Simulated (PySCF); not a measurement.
# C5H14BNO at 2 levels of theory: results, times and hardware

C5H14BNO (SMILES C[N+]1(C)[BH2-]C(O)CC1) has 22 atoms, and is taken here as neutral and with spin multiplicity 1. An NMR calculation at the PBE0/pcSseg-1 level (206 basis functions) needed 60 s in PySCF, on 1 thread of an Intel Xeon at 2.7 GHz. Every run below took under five minutes.

Neighbour distances include: C–O 1.43 Å, C–N 1.47 to 1.50 Å, B–N 1.69 Å, C–C 1.51 to 1.52 Å. NMR calculations, computed with PySCF 2.14.0 (with in-house routines). Settings: pcSseg-1 (206 functions); density fitting. Each one ran with 1 thread of an Intel Xeon at 2.7 GHz.

| Method | Mean C shielding (ppm) | Mean H shielding (ppm) | HOMO–LUMO gap (eV) | Wall time | Notes |
| --- | --- | --- | --- | --- | --- |
| PBE0 | 128.7 | 28.87 | 8.41 | 60 s | continuum solvent, dimethylsulfoxide |
| WP04 | 115.7 | 29.39 | 7.30 | 65 s |  |

No ratio is drawn from the two times, since the runs differ in settings.

Times are wall-clock times, each measured once on a shared host, where other jobs can slow it. Results belong to these settings; their convergence is not shown here.
